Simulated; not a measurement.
# C12H36Si5: results and run times by method

C12H36Si5 has 53 atoms, and is taken here with a charge of +1 and with spin multiplicity 2. A run at the RPA@PBE/aug-cc-pVDZ level (735 basis functions) took 1.7 min, on one NVIDIA H100 GPU and 2 threads of an AMD EPYC 7R13 (Zen 3). Every run below took under five minutes.

Neighbour distances: Si–Si 2.36 Å, Si–C 1.90 to 1.91 Å, C–H 1.11 Å. Single points, run with an electronic-structure code. Settings: density fitting. Each one ran with one NVIDIA H100 GPU and 2 threads of an AMD EPYC 7R13 (Zen 3).

| Method | Basis | Energy (hartree) | Correlation energy (hartree) | Wall time | Notes |
| --- | --- | --- | --- | --- | --- |
| PBE-D4 | def2-TZVP (773 functions) | −1925.14398 | – | 11 s | unrestricted; no search from other starts; started from an earlier run |
| PBE0-D4 | def2-TZVP (773 functions) | −1925.37153 | – | 19 s | unrestricted; no search from other starts |
| RPA@PBE | aug-cc-pVDZ (735 functions) | −1923.86900 | −4.09950 | 1.7 min | 37 frozen orbitals; restricted open-shell |

No ratio to PBE-D4/def2-TZVP is drawn for PBE0-D4/def2-TZVP or RPA@PBE/aug-cc-pVDZ, since the runs differ in settings.

The RPA@PBE/aug-cc-pVDZ run was launched with `dft run in.yaml --threads 2 --pin off --events-out ev --progress --plain --max-ram 32768MiB --backend cuda --devices 0, --max-vram 18GiB`.

Each time is the wall time of a single run on a host shared with other jobs, which makes it rough. Other jobs may have used the GPU too. The times of the program are those of a development build of December 2026. Unless noted, its times include a search for a lower state from other starts. The results hold for the settings shown, and need not be converged.
